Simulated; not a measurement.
# What r²SCAN and CCSD(T) cost for C5H7ClN2O

C5H7ClN2O (SMILES ClCCCc1ncon1) has 16 atoms, and is taken here as neutral and with spin multiplicity 1. A run at the CCSD(T)/def2-SVP level (165 basis functions) took 81 s, on 4 threads of an Arm Neoverse V1.

Neighbour distances include: C–Cl 1.81 Å, N–O 1.40 Å, C–O 1.34 Å, C–N 1.30 to 1.39 Å. Single points, computed with an electronic-structure code. Each run used 4 threads of an Arm Neoverse V1.

| Method | Basis | Energy (hartree) | Correlation energy (hartree) | Wall time | Notes |
| --- | --- | --- | --- | --- | --- |
| MP2 | def2-TZVPP (388 functions) | −838.42515 | −1.64336 | 20 s | 13 frozen orbitals |
| CCSD(T) | def2-SVP (165 functions) | −837.61974 | −1.43162 | 81 s | 13 frozen orbitals |

No cost ratio is given, since the runs differ in settings.

Another geometry was used too. Neighbour distances include: C–Cl 1.79 Å, N–O 1.36 Å, C–O 1.33 Å, C–N 1.29 to 1.37 Å. Single point, run with an electronic-structure code. Settings: def2-SVP (165 functions); no search from other starts. r²SCAN-D4 took 2.7 s on 4 threads of an Arm Neoverse V1. Result: energy −838.97209 hartree.

The CCSD(T)/def2-SVP run was launched with `dft run input.yaml --threads 4 --pin off --max-ram 7830MiB --events-out events.jsonl --progress --plain --runs-dir runs`.

Each time is the wall time of a single run on a shared host, where other jobs can slow it. The times of the program are those of a development build of December 2026. Unless noted, its times include a search for a lower state from other starts. The results hold for the settings shown, and need not be converged.
